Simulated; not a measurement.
# LuRh2Zn: results and run times by method

The system is a crystal of composition LuRh2Zn. A relaxation of cell and atoms at the r²SCAN level (4 atoms, 12×12×12 k mesh) needed 2.7 min, on 1 thread of an Arm Neoverse V2. Every run below took under five minutes.

Starting cell: 4 atoms, space group Fm-3m, edges of 4.520 Å, angles of 60°, 16.32 Å³ per atom. Relaxations of cell and atoms, computed with an electronic-structure code. Settings: a 12×12×12 k mesh; no spin polarisation.

| Method | Basis | Relaxed volume (Å³/atom) | Gap (eV) | Wall time | Hardware |
| --- | --- | --- | --- | --- | --- |
| PBE | PAW, 420 eV | 16.31 | none | 69 s | 1 thread, Arm Neoverse V1 |
| r²SCAN | PAW, 500 eV | 15.81 | none | 2.7 min | 1 thread, Arm Neoverse V2 |

No ratio is drawn from the two times, since the runs differ in hardware and settings.

The r²SCAN run was launched with `dft run input.yaml --threads 1 --pin off --max-ram 2560MiB --backend cpu --events-out ev --progress --plain --runs-dir out`.

Times are wall-clock times, each measured once on a shared host, where other jobs can slow it. The program was a development build of December 2026, and later builds may differ in speed. The results hold for the settings shown, and need not be converged.
